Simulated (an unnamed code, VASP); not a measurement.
# What HSE06 cost for Ga9Al6As15

The system is an interface cell of composition Ga9Al6As15. A run at the HSE06+SOC level (30 atoms, 4×4×1 k mesh) took 3.0 min in the unnamed code, on one NVIDIA GB300 GPU and 8 threads of an Arm Neoverse V2.

Cell: 30 atoms, edges of 4.002, 4.002 and 49.042 Å, angles of 90°, 90° and 120°. Single point with forces, populations and analysis of states, computed with the unnamed code. Settings: plane waves to 420 eV with PAW; a 4×4×1 k mesh; noncollinear spin. HSE06+SOC took 3.0 min on one NVIDIA GB300 GPU and 8 threads of an Arm Neoverse V2. Result: gap 1.53 eV, largest force 0.070 eV/Å.

The cell is the same as above. Single point with forces and stress, run with VASP 6.6.1. Settings: plane waves to 400 eV with PAW (Al, As, Ga_d); a 6×6×1 k mesh; no spin polarisation. PBEsol result: gap 0.70 eV, largest force 0.010 eV/Å.

The HSE06+SOC run was launched with `dft run in.yaml --threads 8 --pin off --max-ram 118750MiB --runs-dir r --events-out ev --progress --plain --backend cuda --devices 0,`.

Times are wall-clock times, each measured once on a host shared with other jobs, which makes it rough. Other jobs may have used the GPU too. The times of the unnamed code are those of a development build of December 2026. With spin, its times can include a search for a lower state. Gaps lie between the cell's highest filled and lowest empty level on the k mesh. Results belong to these settings; their convergence is not shown here.
